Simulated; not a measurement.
# NHSO2: results and run times by method

NHSO2 (SMILES O=S1NO1) has 5 atoms, and is taken here as neutral and with spin multiplicity 1. A run at the r²SCAN-D4/def2-SVP level (65 basis functions) took 2.1 s, on 1 thread of an Intel Xeon at 2.5 GHz (Skylake/Cascade Lake).

Neighbour distances: S–O 1.43 to 1.64 Å, N–S 1.71 Å, N–O 1.45 Å, N–H 1.02 Å. Single points, run with an electronic-structure code. Each run used 1 thread of an Intel Xeon at 2.5 GHz (Skylake/Cascade Lake).
- r²SCAN-D4 (def2-SVP, 65 functions; no search from other starts): 2.1 s; energy −603.43022 hartree
- HF (STO-3G, 25 functions): 0.33 s; energy −594.90082 hartree

No ratio is drawn from the two times, since the runs differ in settings.

The r²SCAN-D4/def2-SVP run was launched with `dft run input.yaml --threads 1 --pin off --max-ram 2610MiB --events-out events.jsonl --progress --plain --runs-dir runs`.

Times are wall-clock times, each measured once on a shared host, where other jobs can slow it. The program was a development build of December 2026, and later builds may differ in speed. Unless noted, its times include a search for a lower state from other starts. Results belong to these settings; their convergence is not shown here.
